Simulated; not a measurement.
# Timings for C4AgN4: PBE and PBE0

C4AgN4 has 9 atoms, and is taken here with a charge of −3 and with spin multiplicity 3, which need not be its ground state. A run at the PBE0-D4/def2-TZVPD level (336 basis functions) took 5.1 min, on 4 threads of an Intel Xeon at 2.5 GHz. Every run below took under ten minutes.

Neighbour distances: Ag–C 2.32 to 2.34 Å, C–N 1.18 Å. Single points, computed with an electronic-structure code. Settings: def2-TZVPD (336 functions); unrestricted; no search from other starts; core potential. Each run used 4 threads of an Intel Xeon at 2.5 GHz.

| Method | Energy (hartree) | Wall time | Notes |
| --- | --- | --- | --- |
| PBE-D4 | −517.82740 | 92 s | started from an earlier run |
| PBE0-D4 | −517.76941 | 5.1 min |  |

No ratio is drawn from the two times, since the runs differ in settings. The highest filled level lies above zero in at least one run, where the extra charge is then held only by the finite basis.

The PBE0-D4 run was launched with `dft run in.yaml --threads 4 --pin off --events-out ev --progress --plain --max-ram 4787MiB`.

Each time is the wall time of a single run on a host shared with other jobs, which makes it rough. The times of the program are those of a development build of December 2026. Results belong to these settings; their convergence is not shown here.
